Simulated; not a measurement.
# C4H2N2S at 2 levels of theory: results, times and hardware

C4H2N2S (SMILES C#Cc1ncsn1) has 9 atoms, and is taken here as neutral and with spin multiplicity 1. A run at the r²SCAN-D4/def2-SVP level (112 basis functions) needed 1.5 s, on 2 threads of an Intel Xeon Platinum 8488C (Sapphire Rapids). Every run below took under ten seconds.

Neighbour distances include: N–S 1.62 Å, C–S 1.74 Å, C–N 1.28 to 1.36 Å, C–C 1.20 to 1.41 Å. Single points, run with an electronic-structure code. Each one ran with 2 threads of an Intel Xeon Platinum 8488C (Sapphire Rapids).
- r²SCAN-D4 (def2-SVP, 112 functions; no search from other starts): 1.5 s; energy −660.73733 hartree
- HF (STO-3G, 41 functions): 0.24 s; energy −651.31618 hartree

No ratio is drawn from the two times, since the runs differ in settings.

The r²SCAN-D4/def2-SVP run was launched with `dft run input.yaml --threads 2 --pin off --max-ram 4350MiB --events-out events.jsonl --progress --plain --runs-dir runs`.

Each time is the wall time of a single run on a shared host, where other jobs can slow it. The program was a development build of December 2026, and later builds may differ in speed. Unless noted, its times include a search for a lower state from other starts. Results belong to these settings; their convergence is not shown here.
